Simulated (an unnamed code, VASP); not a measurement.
The cost of calculations on MnFeAs

The system is a crystal of composition MnFeAs. A run at the r²SCAN+U level (9 atoms, 4×4×5 k mesh) needed 52 min in VASP, with 1 MPI rank on an AMD EPYC 7R13 (Zen 3).

Cell: 9 atoms, space group P-62m, edges of 6.291, 6.291 and 3.560 Å, angles of 90°, 90° and 120°, 13.56 Å³ per atom. Single point with forces, stress and fields on a grid, run with the unnamed code. Settings: plane waves to 420 eV with PAW; a 4×4×5 k mesh; no spin polarisation; PBE. Result: no gap, pressure −17.9 GPa, largest force 0.382 eV/Å.

Another cell: 9 atoms, space group P-62m, edges of 6.288, 6.288 and 3.558 Å, angles of 90°, 90° and 120°, 13.54 Å³ per atom. Single point with forces and stress, computed with VASP 6.6.1. Settings: plane waves to 660 eV with PAW (As, Fe, Mn_pv); a 4×4×5 k mesh; no spin polarisation. r²SCAN+U (U = 2 eV on Mn) took 52 min with 1 MPI rank on an AMD EPYC 7R13 (Zen 3). Result: no gap, pressure −17.7 GPa, largest force 0.470 eV/Å.

The time of r²SCAN+U includes a first step with PBE, which took 4.6 min. A busy host probably lengthened the run of r²SCAN+U.

Each step of the r²SCAN+U run was launched with:
    mpirun -np 1 vasp_std > vasp.out

Times are wall-clock times, each measured once on a host shared with other jobs, which makes it rough. The unnamed code was a development build of December 2026. The results hold for the settings shown, and need not be converged.
